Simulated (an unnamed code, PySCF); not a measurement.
# Timings for C6H10F2: PBE, PBE0 and more

C6H10F2 (SMILES CC(C)=C(C)C(F)F) has 18 atoms, and is taken here as neutral and with spin multiplicity 1. An NMR calculation at the PBE0/pcSseg-1 level (186 basis functions) took 50 s in PySCF, on 1 thread of an Intel Xeon Platinum 8259CL (Cascade Lake).

Neighbour distances: C–F 1.36 to 1.37 Å, C–C 1.33 to 1.50 Å, C–H 1.09 to 1.10 Å. NMR calculations with field gradients, computed with PySCF 2.14.0 (with in-house routines). Settings: density fitting. Each run used 1 thread of an Intel Xeon Platinum 8259CL (Cascade Lake).
- PBE (6-31G, 92 functions; continuum solvent, chloroform): 18 s; mean C shielding 125.0 ppm, mean H shielding 30.40 ppm, HOMO–LUMO gap 5.01 eV
- PBE0 (pcSseg-1, 186 functions; also fields on a grid): 50 s; mean C shielding 111.0 ppm, mean H shielding 29.33 ppm, HOMO–LUMO gap 7.04 eV

No ratio is drawn from the two times, since the runs differ in settings.

Another geometry was used too. Neighbour distances: C–F 1.36 Å, C–C 1.34 to 1.51 Å, C–H 1.08 to 1.10 Å. Single point, run with the unnamed code. Settings: def2-SVP (162 functions); no search from other starts. r²SCAN-D4 result: energy −433.77356 hartree.

The r²SCAN-D4/def2-SVP run was launched with `dft run input.yaml --threads 4 --pin off --max-ram 7830MiB --events-out events.jsonl --progress --plain --runs-dir runs`.

Times are wall-clock times, each measured once on a shared host, where other jobs can slow it. The unnamed code was a development build of December 2026. Results belong to these settings; their convergence is not shown here.
